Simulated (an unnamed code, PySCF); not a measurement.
The cost of calculations on C3H6F2O

C3H6F2O (SMILES CC(O)(F)CF) has 12 atoms, and is taken here as neutral and with spin multiplicity 1. A run at the CCSD(T)/def2-TZVPP level (270 basis functions) finished in 3.6 min in the unnamed code, on 4 threads of an Intel Xeon Platinum 8259CL (Cascade Lake).

Neighbour distances include: C–F 1.37 to 1.39 Å, C–O 1.38 Å, C–C 1.51 to 1.52 Å, O–H 0.96 Å. Single points, computed with the unnamed code. Hardware for each run: 4 threads of an Intel Xeon Platinum 8259CL (Cascade Lake).

Method     Basis                       Energy (hartree)  Correlation energy (hartree)  HOMO–LUMO gap (eV)  Dipole (D)  Wall time  Notes
PBE-D4     def2-TZVPP (270 functions)  −392.59284        –                             7.39                2.40        2.9 s      also forces
r²SCAN-D4  def2-TZVPP (270 functions)  −392.82616        –                             8.51                2.48        4.9 s      also forces
B3LYP-D4   def2-TZVPP (270 functions)  −393.03001        –                             9.36                2.53        5.0 s      also forces
PBE0-D4    def2-TZVPP (270 functions)  −392.60797        –                             9.98                –           3.3 s
ωB97X-V    def2-TZVPP (270 functions)  −392.89138        –                             14.37               –           8.0 s
B2PLYP     def2-TZVPP (270 functions)  −392.74979        –                             –                   –           6.5 s      6 frozen orbitals
MP2        def2-QZVPP (522 functions)  −392.37587        −1.34840                      –                   –           28 s       6 frozen orbitals
CCSD(T)    def2-TZVPP (270 functions)  −392.33207        −1.32199                      –                   –           3.6 min    6 frozen orbitals

At the same numerical settings on the same kind of machine, r²SCAN-D4/def2-TZVPP took about 1.7 times as long as PBE-D4/def2-TZVPP, and B3LYP-D4/def2-TZVPP about 1.7 times. No ratio to PBE-D4/def2-TZVPP is drawn for the other higher levels, since the runs differ in settings.

Neighbour distances include: C–F 1.37 to 1.39 Å, C–O 1.38 Å, C–C 1.51 to 1.52 Å, O–H 0.96 Å. Single points, run with PySCF 2.14.0. Settings: cc-pVDZ (114 functions). Hardware for each run: 1 thread of an Arm Neoverse V2.

Method   Energy (hartree)  Correlation energy (hartree)  HOMO–LUMO gap (eV)  Dipole (D)  Notes
PBE      −392.42367        –                             7.58                2.28
r²SCAN   −392.66880        –                             8.78                2.43
PBE0     −392.44975        –                             10.36               2.46
B2PLYP   −392.51005        –                             –                   –           6 frozen orbitals
CCSD(T)  −391.90608        −1.04336                      –                   –           6 frozen orbitals

The CCSD(T)/def2-TZVPP run was launched with:
    dft run in.yaml --threads 4 --pin off --events-out ev --progress --plain --max-ram 10444MiB

Each time is the wall time of a single run on a host shared with other jobs, which makes it rough. The times of the unnamed code are those of a development build of December 2026. Unless noted, its times include a search for a lower state from other starts. Results belong to these settings; their convergence is not shown here.
